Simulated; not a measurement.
# Timings for Si3N2H8F: PBE, CCSD(T) and more

Si3N2H8F has 14 atoms, and is taken here as neutral and with spin multiplicity 2. A run at the CCSD(T)/def2-TZVPP level (331 basis functions) needed 32 s, on one NVIDIA H100 GPU and 4 threads of an AMD EPYC 7R13 (Zen 3). Every run below took under a minute.

Neighbour distances: Si–F 1.61 Å, Si–N 1.71 to 1.74 Å, Si–H 1.48 to 1.49 Å, N–H 1.01 Å. The geometry need not be a minimum. Single points, computed with an electronic-structure code. Settings: unrestricted. Hardware for each run: one NVIDIA H100 GPU and 4 threads of an AMD EPYC 7R13 (Zen 3).

| Method | Basis | Energy (hartree) | Correlation energy (hartree) | Wall time | Notes |
| --- | --- | --- | --- | --- | --- |
| BLYP-D4 | def2-TZVPP (331 functions) | −1082.84963 | – | 3.9 s |  |
| PBE-D4 | def2-TZVPP (331 functions) | −1082.20199 | – | 7.0 s |  |
| B97M-V | def2-TZVPP (331 functions) | −1082.60472 | – | 8.0 s |  |
| r²SCAN-D4 | def2-TZVPP (331 functions) | −1082.70795 | – | 6.0 s |  |
| B3LYP-D4 | def2-TZVPP (331 functions) | −1082.97507 | – | 5.5 s |  |
| PBE0-D4 | def2-TZVPP (331 functions) | −1082.29934 | – | 6.0 s |  |
| ωB97M-V | def2-TZVPP (331 functions) | −1082.74459 | – | 11 s |  |
| B2PLYP | def2-TZVPP (331 functions) | −1082.38182 | – | 7.0 s | 18 frozen orbitals |
| MP2 | def2-QZVPP (621 functions) | −1081.20740 | −1.09914 | 4.8 s | 18 frozen orbitals |
| RPA@PBE | def2-TZVPP (331 functions) | −1081.69826 | −1.71872 | 6.0 s | 18 frozen orbitals |
| CCSD(T) | def2-TZVPP (331 functions) | −1081.18173 | −1.11230 | 32 s | 18 frozen orbitals |

No ratio to PBE-D4/def2-TZVPP is drawn for the higher levels, because of different settings or searches for a lower state.

The CCSD(T)/def2-TZVPP run was launched with `dft run in.yaml --threads 4 --pin off --events-out ev --progress --plain --max-ram 66560MiB --backend cuda --devices 0, --max-vram 37GiB`.

Times are wall-clock times, each measured once on a host shared with other jobs, which makes it rough. Other jobs may have used the GPU too. The times of the program are those of a development build of December 2026. Unless noted, its times include a search for a lower state from other starts. Results belong to these settings; their convergence is not shown here.
